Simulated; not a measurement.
# Timings for EuPd: LDA and r²SCAN

The system is a crystal of composition EuPd. A relaxation of cell and atoms at the r²SCAN level (4 atoms, 12×12×10 k mesh) finished in 3.7 min, on 4 threads of an AMD EPYC 9R45 (Zen 5).

Starting cell: 4 atoms, space group Cmcm, edges of 5.922, 5.922 and 4.423 Å, angles of 90°, 90° and 139.8°, 25.02 Å³ per atom. Relaxation of cell and atoms, computed with an electronic-structure code. Further output: populations. Settings: plane waves to 500 eV with PAW; a 12×12×10 k mesh; spin-polarised. r²SCAN took 3.7 min on 4 threads of an AMD EPYC 9R45 (Zen 5). Result: relaxed volume 24.81 Å³/atom, no gap, net moment 13.93 μB.

The cell is the same as at the start above. Single point with forces, stress and fields on a grid, run with an electronic-structure code. Settings: plane waves to 420 eV with PAW; a 10×10×7 k mesh; spin-polarised. LDA took 35 s on 2 threads of an Intel Xeon 6975P-C (Granite Rapids). Result: no gap, pressure −6.1 GPa, largest force 0.142 eV/Å, net moment 13.82 μB.

The r²SCAN run was launched with `dft run input.yaml --threads 4 --pin off --max-ram 8192MiB --backend cpu --events-out ev --progress --plain --runs-dir out`.

Times are wall-clock times, each measured once on a shared host, where other jobs can slow it. The times of the program are those of a development build of December 2026. With spin, its times can include a search for a lower state. Some runs may not have reached the lowest state. Results belong to these settings; their convergence is not shown here.
